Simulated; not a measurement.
# SnH5 at 4 levels of theory: results, times and hardware

SnH5 has 6 atoms, and is taken here as neutral and with spin multiplicity 2. A run at the CCSD(T)/def2-TZVPPD level (141 basis functions) finished in 24 s, on 4 threads of an Arm Neoverse V2, building on an earlier run. Every run below took under a minute.

Neighbour distances: Sn–H 1.77 to 1.88 Å. Single points, computed with an electronic-structure code. Settings: unrestricted; core potential. Each one ran with 4 threads of an Arm Neoverse V2.

| Method | Basis | Energy (hartree) | Correlation energy (hartree) | Wall time | Notes |
| --- | --- | --- | --- | --- | --- |
| PBE-D4 | def2-TZVPD (101 functions) | −217.14519 | – | 0.85 s | no search from other starts; started from an earlier run |
| r²SCAN-D4 | def2-TZVPD (101 functions) | −217.23694 | – | 1.7 s | no search from other starts; started from an earlier run |
| PBE0-D4 | def2-TZVPD (101 functions) | −217.15469 | – | 0.96 s |  |
| CCSD(T) | def2-TZVPPD (141 functions) | −216.50290 | −0.40526 | 24 s | 4 frozen orbitals; no search from other starts; started from an earlier run |

No ratio to PBE-D4/def2-TZVPD is drawn for r²SCAN-D4/def2-TZVPD, PBE0-D4/def2-TZVPD or CCSD(T)/def2-TZVPPD, because of different settings or a start from an earlier run.

The CCSD(T)/def2-TZVPPD run was launched with `dft run in.yaml --threads 4 --pin off --events-out ev --progress --plain --max-ram 3916MiB`.

Each time is the wall time of a single run on a host shared with other jobs, which makes it rough. The times of the program are those of a development build of December 2026. Unless noted, its times include a search for a lower state from other starts. The results hold for the settings shown, and need not be converged.
